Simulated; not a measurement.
# BeI2: results and run times by method

BeI2 has 3 atoms, and is taken here with a charge of +1 and with spin multiplicity 2. A run at the CCSD(T)/def2-TZVPP level (119 basis functions) took 15 s, on 4 threads of an Intel Xeon Platinum 8488C (Sapphire Rapids), building on an earlier run. Every run below took under a minute.

Neighbour distances: Be–I 2.19 Å. Single points, computed with an electronic-structure code. Settings: unrestricted; no search from other starts; core potential; started from an earlier run. Each one ran with 4 threads of an Intel Xeon Platinum 8488C (Sapphire Rapids).

| Method | Basis | Energy (hartree) | Correlation energy (hartree) | Wall time | Notes |
| --- | --- | --- | --- | --- | --- |
| PBE-D4 | def2-TZVP (119 functions) | −609.87407 | – | 3.5 s | also forces |
| revPBE-D4 | def2-TZVP (119 functions) | −610.01470 | – | 2.9 s |  |
| r²SCAN-D4 | def2-TZVP (119 functions) | −610.14665 | – | 7.0 s |  |
| B3LYP-D4 | def2-TZVP (119 functions) | −610.12240 | – | 4.6 s |  |
| r²SCANh-D4 | def2-TZVP (119 functions) | −610.12321 | – | 8.0 s |  |
| ωB97M-V | def2-TZVP (119 functions) | −609.86541 | – | 21 s |  |
| B2PLYP | def2-TZVP (119 functions) | −609.57148 | – | 4.8 s | 8 frozen orbitals |
| MP2 | def2-TZVP (119 functions) | −608.75720 | −1.01532 | 2.0 s | 8 frozen orbitals |
| RPA@PBE | def2-TZVP (119 functions) | −609.04560 | −1.34209 | 3.4 s | 8 frozen orbitals |
| CCSD(T) | def2-TZVPP (119 functions) | −608.73527 | −0.99338 | 15 s | 8 frozen orbitals |

No ratio to PBE-D4/def2-TZVP is drawn for the higher levels, since the runs differ in settings.

The CCSD(T)/def2-TZVPP run was launched with `dft run in.yaml --threads 4 --pin off --events-out ev --progress --plain --max-ram 3916MiB`.

Each time is the wall time of a single run on a host shared with other jobs, which makes it rough. The times of the program are those of a development build of December 2026. The results hold for the settings shown, and need not be converged.
